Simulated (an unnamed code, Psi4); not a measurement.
# CH3K: results and run times by method

CH3K (SMILES [CH3][K]) has 5 atoms, and is taken here as neutral and with spin multiplicity 3, which need not be its ground state. A run at the MP3/def2-TZVPP level (106 basis functions) took 26 s in Psi4, on 1 thread of an AMD EPYC 9R45 (Zen 5).

Neighbour distances: K–C 2.68 Å, C–H 1.10 Å. Single points, computed with Psi4 1.11. Settings: unrestricted. Each one ran with 1 thread of an AMD EPYC 9R45 (Zen 5).
- TPSSh (def2-TZVPP, 106 functions; also forces): 64 s; energy −639.75789 hartree, dipole 3.34 D
- DSD-PBEP86 (def2-TZVPP, 106 functions; 6 frozen orbitals; density fitting for correlation): 20 s; energy −639.29485 hartree
- MP2 (pcSseg-2, 128 functions; 10 frozen orbitals; density fitting for correlation): 3.9 s; energy −638.83948 hartree, correlation energy −0.13335 hartree
- MP3 (def2-TZVPP, 106 functions; 6 frozen orbitals): 26 s; energy −639.05373 hartree, correlation energy −0.35029 hartree

No ratio to TPSSh/def2-TZVPP is drawn for DSD-PBEP86/def2-TZVPP, MP2/pcSseg-2 or MP3/def2-TZVPP, since the runs differ in settings.

Another geometry was used too. Neighbour distances: K–C 2.73 Å, C–H 1.09 Å. Single point, run with the unnamed code. Settings: def2-SVP (53 functions); unrestricted; no search from other starts. r²SCAN-D4 result: energy −639.55605 hartree.

The MP3/def2-TZVPP run was launched with `psi4 --qcschema input.json -n 1 --memory 1600MB`.

Times are wall-clock times, each measured once on a shared host, where other jobs can slow it. The unnamed code was a development build of December 2026. Results belong to these settings; their convergence is not shown here.
